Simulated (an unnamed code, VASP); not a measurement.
# What PBEsol and HSE06 cost for Ba3Sr5Ti8O24

The system is a periodic cell of composition Ba3Sr5Ti8O24. A run at the HSE06 level (40 atoms, 1×1×1 k mesh) took 28 min in VASP, with 1 MPI rank on an Intel Xeon Platinum 8259CL (Cascade Lake).

Cell: 40 atoms, space group Cm, edges of 7.859 Å, angles of 90°, 12.13 Å³ per atom. Single points with forces and stress, computed with VASP 6.6.1. Settings: plane waves to 520 eV with PAW (Ba_sv, O, Sr_sv, Ti_sv); no spin polarisation. Each one ran with 1 MPI rank on an Intel Xeon Platinum 8259CL (Cascade Lake).
- PBEsol (1×1×1 shifted mesh; symmetry off): 15 min; gap 2.65 eV, pressure 1.3 GPa, largest force 0.189 eV/Å
- r²SCAN (1×1×1 mesh): 13 min; gap 2.33 eV, pressure 6.2 GPa, largest force 2.103 eV/Å
- HSE06 (1×1×1 mesh; PRECFOCK = Fast; also fields on a grid): 28 min; gap 3.43 eV, pressure 3.3 GPa, largest force 2.171 eV/Å

No ratio to PBEsol is drawn for r²SCAN or HSE06, since the runs differ in settings. The times of r²SCAN and HSE06 include a first step with PBE, which took 3.6 min and 6.0 min.

The cell is the same as above. Single points with forces, populations and analysis of states, run with the unnamed code. Settings: a 1×1×1 k mesh; no spin polarisation.
- r²SCAN (plane waves to 500 eV with PAW): gap 2.33 eV, largest force 2.228 eV/Å
- HSE06 (plane waves to 420 eV with PAW; also fields on a grid): gap 3.43 eV, largest force 2.198 eV/Å

The forces show that the atoms are well away from equilibrium.

Each step of the HSE06 (VASP) run was launched with `mpirun -np 1 vasp_gam > vasp.out`.

Each time is the wall time of a single run on a host shared with other jobs, which makes it rough. Gaps are read on the k mesh, which can miss the band edges. The 1×1×1 mesh is coarse, and a denser one would cost more. The results hold for the settings shown, and need not be converged.
